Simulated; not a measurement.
# What PBE and PBE0 cost for C5H6N2O2W

C5H6N2O2W has 16 atoms, and is taken here with a charge of −1 and with spin multiplicity 2. A run at the PBE0-D4/def2-SVP level (188 basis functions) needed 15 s, on 4 threads of an AMD EPYC 7R43 (Zen 3). Every run below took under a minute.

Neighbour distances include: W–N 1.84 Å, W–C 2.37 to 2.43 Å, N–O 1.18 Å, C–C 1.42 to 1.43 Å. Single points, run with an electronic-structure code. Settings: def2-SVP (188 functions); unrestricted; no search from other starts; core potential. Hardware for each run: 4 threads of an AMD EPYC 7R43 (Zen 3).
- PBE-D4 (started from an earlier run): 7.5 s; energy −520.43847 hartree
- r²SCAN-D4 (started from an earlier run): 16 s; energy −520.67628 hartree
- PBE0-D4: 15 s; energy −520.36211 hartree

No ratio to PBE-D4 is drawn for r²SCAN-D4 or PBE0-D4, because of different settings or a start from an earlier run. The highest filled level lies above zero in at least one run, where the extra charge is then held only by the finite basis.

The PBE0-D4 run was launched with `dft run in.yaml --threads 4 --pin off --events-out ev --progress --plain --max-ram 4787MiB`.

Times are wall-clock times, each measured once on a shared host, where other jobs can slow it. The times of the program are those of a development build of December 2026. The results hold for the settings shown, and need not be converged.
